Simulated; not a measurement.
# The cost of calculations on C3H3Cl

C3H3Cl has 7 atoms, and is taken here as neutral and with spin multiplicity 1. A run at the CCSD(T)/def2-TZVPP level (177 basis functions) needed 36 s, on 2 threads of an Arm Neoverse V2.

Neighbour distances: C–Cl 1.70 Å, C–C 1.21 to 1.39 Å, Cl–H 1.37 Å, C–H 1.06 to 1.08 Å. Single points, run with an electronic-structure code. Settings: def2-TZVPP (177 functions). Each one ran with 2 threads of an Arm Neoverse V2.

| Method | Energy (hartree) | Correlation energy (hartree) | HOMO–LUMO gap (eV) | Wall time | Notes |
| --- | --- | --- | --- | --- | --- |
| PBE-D4 | −575.84389 | – | – | 1.6 s |  |
| r²SCAN-D4 | −576.07266 | – | – | 3.3 s |  |
| B3LYP-D4 | −576.20041 | – | – | 2.5 s |  |
| PBE0-D4 | −575.87930 | – | 4.49 | 2.3 s |  |
| ωB97M-V | −576.09363 | – | – | 7.0 s |  |
| CCSD(T) | −575.41779 | −0.74024 | – | 36 s | 8 frozen orbitals |

With matching settings and hardware, r²SCAN-D4 took about 2.1 times as long as PBE-D4, ωB97M-V about 4.5 times and CCSD(T) about 23 times.

The CCSD(T) run was launched with `dft run in.yaml --threads 2 --pin off --events-out ev --progress --plain --max-ram 4352MiB`.

Times are wall-clock times, each measured once on a shared host, where other jobs can slow it. The program was a development build of December 2026, and later builds may differ in speed. Unless noted, its times include a search for a lower state from other starts. The results hold for the settings shown, and need not be converged.
